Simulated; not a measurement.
# GaAl2N3 at 2 levels of theory: results, times and hardware

The system is a crystal of composition GaAl2N3. A run at the r²SCAN level (6 atoms, 12×12×12 k mesh) needed 17 s, on 2 threads of an Arm Neoverse V2. Every run below took under a minute.

Cell: 6 atoms, space group I4/mmm, edges of 6.493 Å, angles of 154.2°, 154.2° and 36.8°, 8.63 Å³ per atom. Single points with forces, stress and bands on a path, computed with an electronic-structure code. Settings: a 12×12×12 k mesh; no spin polarisation. Hardware for each run: 2 threads of an Arm Neoverse V2.
- PBE (plane waves to 420 eV with PAW): 6.4 s; gap 2.66 eV, pressure 7.1 GPa, largest force 0.068 eV/Å
- r²SCAN (plane waves to 500 eV with PAW): 17 s; gap 3.28 eV, pressure 0.0 GPa, largest force 0.003 eV/Å

No cost ratio is given, since the runs differ in settings.

The r²SCAN run was launched with `dft run input.yaml --threads 2 --pin off --max-ram 3686MiB --backend cpu --events-out ev --progress --plain --runs-dir out`.

Each time is the wall time of a single run on a host shared with other jobs, which makes it rough. The program was a development build of December 2026, and later builds may differ in speed. Gaps are read on the k mesh, which can miss the band edges. The results hold for the settings shown, and need not be converged.
